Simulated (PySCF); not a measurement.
# How long does PBE0 take for C4H14OSi2?

C4H14OSi2 (SMILES CC(C)O[SiH2]C[SiH3]) has 21 atoms, and is taken here as neutral and with spin multiplicity 1. An NMR calculation at the PBE0/pcSseg-1 level (203 basis functions) took 34 s in PySCF, on 1 thread of an Arm Neoverse V1. Every run below took under five minutes.

Neighbour distances include: Si–O 1.67 Å, Si–C 1.87 to 1.89 Å, C–O 1.42 Å, C–C 1.52 Å. TDDFT calculation with polarisability, computed with PySCF 2.14.0 (with in-house routines). Settings: def2-SVPD (263 functions); density fitting; continuum solvent, acetone. CAM-B3LYP (6 singlets) took 74 s on 1 thread of an Arm Neoverse V1. Result: lowest singlet excitation 7.45 eV, HOMO–LUMO gap 10.56 eV.

The geometry is the same as above. NMR calculation, computed with PySCF 2.14.0 (with in-house routines). Settings: pcSseg-1 (203 functions); density fitting; continuum solvent, water. PBE0 took 34 s on 1 thread of an Arm Neoverse V1. Result: mean C shielding 157.1 ppm, mean H shielding 28.89 ppm, HOMO–LUMO gap 8.67 eV.

Each time is the wall time of a single run on a shared host, where other jobs can slow it. The results hold for the settings shown, and need not be converged.
